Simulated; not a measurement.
PbF at 4 levels of theory: results, times and hardware

PbF (SMILES [F][Pb]) has 2 atoms, and is taken here as neutral and with spin multiplicity 2. A geometry optimisation at the B2PLYP/def2-TZVPP level (81 basis functions) took 20 s, on 2 threads of an Intel Xeon at 2.7 GHz. Every run below took under a minute.

Neighbour distances at the start: Pb–F 2.05 Å. Geometry optimisations, computed with an electronic-structure code. Settings: def2-TZVPP (81 functions); unrestricted; core potential. Each one ran with 2 threads of an Intel Xeon at 2.7 GHz.

Method     Energy (hartree)  Dipole (D)  Wall time  Notes
PBE-D4     −292.71757        3.39        5.7 s
r²SCAN-D4  −292.82637        3.40        10 s
B3LYP-D4   −292.84881        3.65        5.8 s
B2PLYP     −292.49901        –           20 s       5 frozen orbitals

No ratio to PBE-D4 is drawn for r²SCAN-D4, B3LYP-D4 or B2PLYP, because of possibly different numbers of steps.

The B2PLYP run was launched with:
    dft run input.yaml --threads 2 --pin off --max-ram 5120MiB --backend cpu --events-out ev --progress --plain --runs-dir out

Times are wall-clock times, each measured once on a shared host, where other jobs can slow it. The program was a development build of December 2026, and later builds may differ in speed. Unless noted, its times include a search for a lower state from other starts. Results belong to these settings; their convergence is not shown here.
